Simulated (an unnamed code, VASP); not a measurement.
# The cost of calculations on MnCu2GaSe4

The system is a crystal of composition MnCu2GaSe4. A run at the r²SCAN level (8 atoms, 6×6×6 k mesh) took 9.5 min in the unnamed code, on 2 threads of an Arm Neoverse N1.

Cell: 8 atoms, space group I-4, edges of 6.935 Å, angles of 132.2°, 132.2° and 69.8°, 22.41 Å³ per atom. Single point with forces, stress and populations, computed with VASP 6.6.1. Settings: plane waves to 520 eV with PAW (Cu, Ga_d, Mn_pv, Se); an 8×8×8 k mesh; spin-polarised; LDA+U (U = 2.4 eV on Cu, 1.6 eV on Mn). Result: no gap, pressure −4.7 GPa, largest force 0.124 eV/Å, net moment 4.00 μB.

Another cell: 8 atoms, space group I-4, edges of 5.615, 5.615 and 6.935 Å, angles of 113.9°, 113.9° and 90°, 22.41 Å³ per atom. Single point with forces, stress, Bader charges, populations and fields on a grid, run with the unnamed code. Settings: plane waves to 500 eV with PAW; a 6×6×6 k mesh; spin-polarised. r²SCAN took 9.5 min on 2 threads of an Arm Neoverse N1. Result: no gap, pressure −1.1 GPa, largest force 0.276 eV/Å, net moment 4.00 μB.

The r²SCAN run was launched with `dft run input.yaml --threads 2 --pin off --max-ram 4096MiB --backend cpu --events-out ev --progress --plain --runs-dir out`.

Each time is the wall time of a single run on a host shared with other jobs, which makes it rough. The unnamed code was a development build of December 2026, and later builds may differ in speed. With spin, its times can include a search for a lower state. Results belong to these settings; their convergence is not shown here.
